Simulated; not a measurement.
# What r²SCAN and CCSD(T) cost for CH9PSSi2

CH9PSSi2 (SMILES [SiH3]SC[SiH2]P) has 14 atoms, and is taken here as neutral and with spin multiplicity 1. A run at the CCSD(T)/def2-SVP level (131 basis functions) finished in 11 s, on 4 threads of an Arm Neoverse V1. Every run below took under a minute.

Neighbour distances include: Si–S 2.14 Å, Si–P 2.27 Å, C–S 1.84 Å, Si–C 1.89 Å. Single points, run with an electronic-structure code. Each one ran with 4 threads of an Arm Neoverse V1.
- MP2 (def2-TZVPP, 325 functions; 21 frozen orbitals): 7.8 s; energy −1360.08673 hartree, correlation energy −0.76346 hartree
- CCSD(T) (def2-SVP, 131 functions; 21 frozen orbitals): 11 s; energy −1359.51973 hartree, correlation energy −0.70565 hartree

No cost ratio is given, since the runs differ in settings.

Another geometry was used too. Neighbour distances include: Si–S 2.14 Å, Si–P 2.24 Å, C–S 1.83 Å, Si–C 1.90 Å. Single point, run with an electronic-structure code. Settings: def2-SVP (131 functions); no search from other starts. r²SCAN-D4 took 2.2 s on 4 threads of an Arm Neoverse V1. Result: energy −1361.48536 hartree.

The CCSD(T)/def2-SVP run was launched with `dft run input.yaml --threads 4 --pin off --max-ram 7830MiB --events-out events.jsonl --progress --plain --runs-dir runs`.

Times are wall-clock times, each measured once on a shared host, where other jobs can slow it. The program was a development build of December 2026, and later builds may differ in speed. Unless noted, its times include a search for a lower state from other starts. Results belong to these settings; their convergence is not shown here.
